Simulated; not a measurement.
# How long does HSE06 take for Cs8Pb8Cl23?

The system is a supercell of composition Cs8Pb8Cl23. A run at the HSE06 level (39 atoms, 1×1×1 shifted k mesh) needed 22 s, on one NVIDIA GB200 GPU and 8 threads of an Arm Neoverse V2. Every run below took under a minute.

Cell: 39 atoms, edges of 11.234 Å, angles of 90°, 36.36 Å³ per atom. Single point with forces, populations and analysis of states, run with an electronic-structure code. Settings: plane waves to 420 eV with PAW; a 1×1×1 shifted k mesh; spin-polarised; symmetry off. HSE06 took 22 s on one NVIDIA GB200 GPU and 8 threads of an Arm Neoverse V2. Result: largest force 0.086 eV/Å.

At one k point in this cell, the results of HSE06 may be off.

Starting cell: 39 atoms, edges of 11.234 Å, angles of 90°, 36.36 Å³ per atom. Its atoms' positions may differ from those above. Relaxation of the atoms, computed with an electronic-structure code. Further output: populations. Settings: plane waves to 420 eV with PAW; a 1×1×1 shifted k mesh; spin-polarised; symmetry off. PBEsol took 14 s on one NVIDIA GB200 GPU and 8 threads of an Arm Neoverse V2. Result: gap 0.65 eV, net moment 1.00 μB.

The HSE06 run was launched with `dft run in.yaml --threads 8 --pin off --max-ram 118750MiB --runs-dir r --events-out ev --progress --plain --backend cuda --devices 0, --max-vram 170GiB`.

Each time is the wall time of a single run on a shared host, where other jobs can slow it. Other jobs may have used the GPU too. The program was a development build of December 2026, and later builds may differ in speed. With spin, its times can include a search for a lower state. Gaps lie between the cell's highest filled and lowest empty level on the k mesh. Results belong to these settings; their convergence is not shown here.
